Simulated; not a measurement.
# How long does CCSD(T) take for C2H8B2O?

C2H8B2O (SMILES BB(C)OC) has 13 atoms, and is taken here as neutral and with spin multiplicity 1. A run at the CCSD(T)/def2-TZVPP level (267 basis functions) took 4.8 min, on 4 threads of an Arm Neoverse N1. Every run below took under ten minutes.

Neighbour distances include: C–O 1.41 Å, B–O 1.36 Å, B–C 1.58 Å, B–B 1.69 Å. Single points, computed with an electronic-structure code. Each one ran with 4 threads of an Arm Neoverse N1.

| Method | Basis | Energy (hartree) | Correlation energy (hartree) | HOMO–LUMO gap (eV) | Dipole (D) | Wall time | Notes |
| --- | --- | --- | --- | --- | --- | --- | --- |
| PBE-D4 | def2-TZVPP (267 functions) | −205.74650 | – | 3.41 | 0.97 | 4.2 s | also forces |
| r²SCAN-D4 | def2-TZVPP (267 functions) | −205.90313 | – | 4.05 | 0.95 | 8.0 s | also forces |
| B3LYP-D4 | def2-TZVPP (267 functions) | −206.06232 | – | 5.40 | 1.03 | 7.5 s | also forces |
| PBE0-D4 | def2-TZVPP (267 functions) | −205.77762 | – | 5.79 | – | 4.5 s |  |
| ωB97X-V | def2-TZVPP (267 functions) | −205.97066 | – | 10.45 | – | 13 s |  |
| B2PLYP | def2-TZVPP (267 functions) | −205.84718 | – | – | – | 9.0 s | 5 frozen orbitals |
| MP2 | def2-QZVPP (525 functions) | −205.56138 | −0.83808 | – | – | 42 s | 5 frozen orbitals |
| CCSD(T) | def2-TZVPP (267 functions) | −205.58117 | −0.86780 | – | – | 4.8 min | 5 frozen orbitals |

With matching settings and hardware, r²SCAN-D4/def2-TZVPP took about 1.9 times as long as PBE-D4/def2-TZVPP, and B3LYP-D4/def2-TZVPP about 1.8 times. No ratio to PBE-D4/def2-TZVPP is drawn for the other higher levels, since the runs differ in settings.

The CCSD(T)/def2-TZVPP run was launched with `dft run in.yaml --threads 4 --pin off --events-out ev --progress --plain --max-ram 10444MiB`.

Each time is the wall time of a single run on a host shared with other jobs, which makes it rough. The program was a development build of December 2026, and later builds may differ in speed. Unless noted, its times include a search for a lower state from other starts. The results hold for the settings shown, and need not be converged.
